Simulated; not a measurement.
# The cost of calculations on B31GeP32

The system is a supercell of composition B31GeP32. A run at the HSE06 level (64 atoms, 1×1×1 shifted k mesh) took 15 s, on one NVIDIA GB200 GPU and 8 threads of an Arm Neoverse V2. Every run below took under a minute.

Cell: 64 atoms, edges of 9.040 Å, angles of 90°, 11.54 Å³ per atom. Single point with forces, populations and analysis of states, computed with an electronic-structure code. Settings: plane waves to 420 eV with PAW; a 1×1×1 shifted k mesh; spin-polarised; symmetry off. HSE06 took 15 s on one NVIDIA GB200 GPU and 8 threads of an Arm Neoverse V2. Result: largest force 0.177 eV/Å.

At one k point in this cell, the results of HSE06 may be off.

Starting cell: 64 atoms, edges of 9.040 Å, angles of 90°, 11.54 Å³ per atom. Its atoms' positions may differ from those above. Relaxation of the atoms, computed with an electronic-structure code. Further output: populations. Settings: plane waves to 420 eV with PAW; a 1×1×1 shifted k mesh; spin-polarised; symmetry off. PBEsol took 4.5 s on one NVIDIA GB200 GPU and 8 threads of an Arm Neoverse V2. Result: gap 0.11 eV, net moment 0.99 μB.

The HSE06 run was launched with `dft run in.yaml --threads 8 --pin off --max-ram 118750MiB --runs-dir r --events-out ev --progress --plain --backend cuda --devices 0, --max-vram 170GiB`.

Each time is the wall time of a single run on a shared host, where other jobs can slow it. Other jobs may have used the GPU too. The program was a development build of December 2026, and later builds may differ in speed. With spin, its times can include a search for a lower state. Gaps lie between the cell's highest filled and lowest empty level on the k mesh. The results hold for the settings shown, and need not be converged.
